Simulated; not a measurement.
# The cost of calculations on C4H13BS

C4H13BS has 19 atoms, and is taken here with a charge of +1 and with spin multiplicity 2. A run at the PBE0/def2-SVPD level (231 basis functions) finished in 88 s, on 2 threads of an Arm Neoverse V1. Every run below took under five minutes.

Neighbour distances include: C–S 1.80 Å, B–S 2.02 Å, B–C 1.61 Å, C–H 1.10 to 1.11 Å. Single point, run with an electronic-structure code. Settings: def2-SVPD (231 functions); unrestricted. PBE0 took 88 s on 2 threads of an Arm Neoverse V1. Result: energy −582.33211 hartree.

Another geometry was used too. Neighbour distances include: C–S 1.79 Å, B–S 2.00 Å, B–C 1.61 Å, C–H 1.09 to 1.10 Å. Single point with forces, computed with an electronic-structure code. Settings: def2-SVPD (231 functions); unrestricted; density fitting. BLYP took 24 s on 4 threads of an Arm Neoverse V2. Result: energy −582.57321 hartree.

The PBE0 run was launched with `dft run input.yaml --threads 2 --pin off --max-ram 6090MiB --events-out events.jsonl --progress --plain --runs-dir runs`.

Each time is the wall time of a single run on a host shared with other jobs, which makes it rough. The times of the program are those of a development build of December 2026. Unless noted, its times include a search for a lower state from other starts. Results belong to these settings; their convergence is not shown here.
